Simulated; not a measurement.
Timings for GeSiH2BrF: HF and r²SCAN

GeSiH2BrF (SMILES [F][Ge-]1[SiH2][Br+]1) has 6 atoms, and is taken here as neutral and with spin multiplicity 1. A run at the r²SCAN-D4/def2-SVP level (106 basis functions) finished in 1.5 s, on 2 threads of an Intel Xeon at 2.7 GHz. Every run below took under ten seconds.

Neighbour distances include: Ge–Br 2.63 Å, Si–Br 2.49 Å, Ge–Si 2.48 Å, Ge–F 1.84 Å. Single points, computed with an electronic-structure code. Hardware for each run: 2 threads of an Intel Xeon at 2.7 GHz.

Method     Basis                     Energy (hartree)  Wall time  Notes
r²SCAN-D4  def2-SVP (106 functions)  −5040.92449       1.5 s      no search from other starts
HF         STO-3G (52 functions)     −4981.22148       0.47 s

No cost ratio is given, since the runs differ in settings.

The r²SCAN-D4/def2-SVP run was launched with:
    dft run input.yaml --threads 2 --pin off --max-ram 4350MiB --events-out events.jsonl --progress --plain --runs-dir runs

Times are wall-clock times, each measured once on a host shared with other jobs, which makes it rough. The program was a development build of December 2026, and later builds may differ in speed. Unless noted, its times include a search for a lower state from other starts. The results hold for the settings shown, and need not be converged.
